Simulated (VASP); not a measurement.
# Rb2Be2Si2O7 at 2 levels of theory: results, times and hardware

The system is a periodic cell of composition Rb2Be2Si2O7. A run at the r²SCAN level (26 atoms, 4×3×3 k mesh) needed 39 min in VASP, with 1 MPI rank on an AMD EPYC 7R13 (Zen 3).

Cell: 26 atoms, space group Pnn2, edges of 5.200, 8.439 and 9.014 Å, angles of 90°, 15.21 Å³ per atom. Single points with forces, stress and field gradients, computed with VASP 6.6.1. Settings: plane waves to 520 eV with PAW (Be, O, Rb_sv, Si); a 4×3×3 k mesh; no spin polarisation.
- PBE (symmetry off): 7.1 min on one NVIDIA H100 GPU and 1 MPI rank on an AMD EPYC 7R13 (Zen 3); gap 4.39 eV, pressure 0.2 GPa, largest force 0.060 eV/Å
- r²SCAN: 39 min with 1 MPI rank on an AMD EPYC 7R13 (Zen 3); gap 4.90 eV, pressure −3.2 GPa, largest force 0.365 eV/Å

No ratio is drawn from the two times, since the runs differ in hardware and settings. The gap is 0.51 eV wider with r²SCAN than with PBE. The time of r²SCAN includes a first step with PBE, which took 11 min. A busy host probably lengthened the run of r²SCAN.

Each step of the r²SCAN run was launched with `mpirun -np 1 vasp_std > vasp.out`.

Each time is the wall time of a single run on a shared host, where other jobs can slow it. Other jobs may have used the GPU too. Gaps are read on the k mesh, which can miss the band edges. Results belong to these settings; their convergence is not shown here.
